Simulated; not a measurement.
# Timings for Ta3Ru: PBE and r²SCAN

The system is a crystal of composition Ta3Ru. A relaxation of cell and atoms at the r²SCAN level (8 atoms, 8×8×8 k mesh) took 2.5 min, on 1 thread of an Arm Neoverse V2. Every run below took under five minutes.

Starting cell: 8 atoms, space group Pm-3n, edges of 5.141 Å, angles of 90°, 16.98 Å³ per atom. Relaxations of cell and atoms, run with an electronic-structure code. Settings: an 8×8×8 k mesh; no spin polarisation.

| Method | Basis | Relaxed volume (Å³/atom) | Gap (eV) | Wall time | Hardware | Notes |
| --- | --- | --- | --- | --- | --- | --- |
| PBE | PAW, 420 eV | 17.19 | none | 55 s | 1 thread, Intel Xeon 6975P-C (Granite Rapids) |  |
| r²SCAN | PAW, 500 eV | 16.92 | none | 2.5 min | 1 thread, Arm Neoverse V2 | also fields on a grid |

No cost ratio is given, since the runs differ in hardware and settings.

The r²SCAN run was launched with `dft run input.yaml --threads 1 --pin off --max-ram 3072MiB --backend cpu --events-out ev --progress --plain --runs-dir out`.

Each time is the wall time of a single run on a host shared with other jobs, which makes it rough. The times of the program are those of a development build of December 2026. The results hold for the settings shown, and need not be converged.
